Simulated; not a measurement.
# AlSiPH5 at 2 levels of theory: results, times and hardware

AlSiPH5 (SMILES [Al][PH2+][SiH3]) has 8 atoms, and is taken here with a charge of +1 and with spin multiplicity 3, which need not be its ground state. A run at the PBE0/def2-TZVPD level (174 basis functions) finished in 1.9 min, on 1 thread of an Intel Xeon at 2.5 GHz (Skylake/Cascade Lake).

Neighbour distances: Si–P 2.30 Å, Al–P 2.76 Å, P–H 1.42 Å, Si–H 1.48 Å. Single point, computed with an electronic-structure code. Settings: def2-TZVPD (174 functions); unrestricted. PBE0 took 1.9 min on 1 thread of an Intel Xeon at 2.5 GHz (Skylake/Cascade Lake). Result: energy −875.57689 hartree.

Another geometry was used too. Neighbour distances: Si–P 2.36 Å, Al–P 2.41 Å, P–H 1.40 to 1.41 Å, Si–H 1.46 Å. Single point, computed with an electronic-structure code. Settings: def2-SVP (79 functions); unrestricted; no search from other starts. r²SCAN-D4 took 21 s on 1 thread of an Intel Xeon at 2.5 GHz (Skylake/Cascade Lake). Result: energy −875.54814 hartree.

The PBE0/def2-TZVPD run was launched with `dft run input.yaml --threads 1 --pin off --max-ram 2610MiB --events-out events.jsonl --progress --plain --runs-dir runs`.

Times are wall-clock times, each measured once on a shared host, where other jobs can slow it. The program was a development build of December 2026, and later builds may differ in speed. Unless noted, its times include a search for a lower state from other starts. Results belong to these settings; their convergence is not shown here.
